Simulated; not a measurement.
# The cost of calculations on C5H4ClF5O2Ti

C5H4ClF5O2Ti has 18 atoms, and is taken here with a charge of +1 and with spin multiplicity 2. A run at the BHLYP/aug-cc-pVDZ level (398 basis functions) took 4.0 s, on one NVIDIA H100 GPU and 11 threads of an AMD EPYC 7R13 (Zen 3). Every run below took under ten seconds.

Neighbour distances include: Ti–Cl 2.23 Å, Ti–F 1.68 to 1.72 Å, Ti–O 1.88 to 2.06 Å, Ti–C 2.90 Å. The geometry need not be a minimum. Single point, computed with an electronic-structure code. Settings: aug-cc-pVDZ (398 functions); unrestricted. BHLYP took 4.0 s on one NVIDIA H100 GPU and 11 threads of an AMD EPYC 7R13 (Zen 3). Result: energy −2151.88077 hartree.

Another geometry was used too. Neighbour distances include: Ti–Cl 1.80 Å, Ti–F 1.79 to 1.81 Å, Ti–O 1.85 to 2.22 Å, Ti–C 2.80 Å. No bond of normal length joins C5H2ClF4O2Ti, F, H and H, which come within 1.35 Å. The geometry need not be a minimum. Single point with forces, computed with an electronic-structure code. Settings: def2-mTZVP (305 functions); unrestricted; scalar-relativistic. LC-ωPBE took 3.2 s on one NVIDIA H100 GPU and 11 threads of an AMD EPYC 7R13 (Zen 3). Result: energy −2156.72396 hartree.

The BHLYP/aug-cc-pVDZ run was launched with `dft run in.yaml --threads 11 --pin off --events-out ev --progress --plain --max-ram 120832MiB --backend cuda --devices 0, --max-vram 75GiB`.

Each time is the wall time of a single run on a host shared with other jobs, which makes it rough. The times of the program are those of a development build of December 2026. Unless noted, its times include a search for a lower state from other starts. Results belong to these settings; their convergence is not shown here.
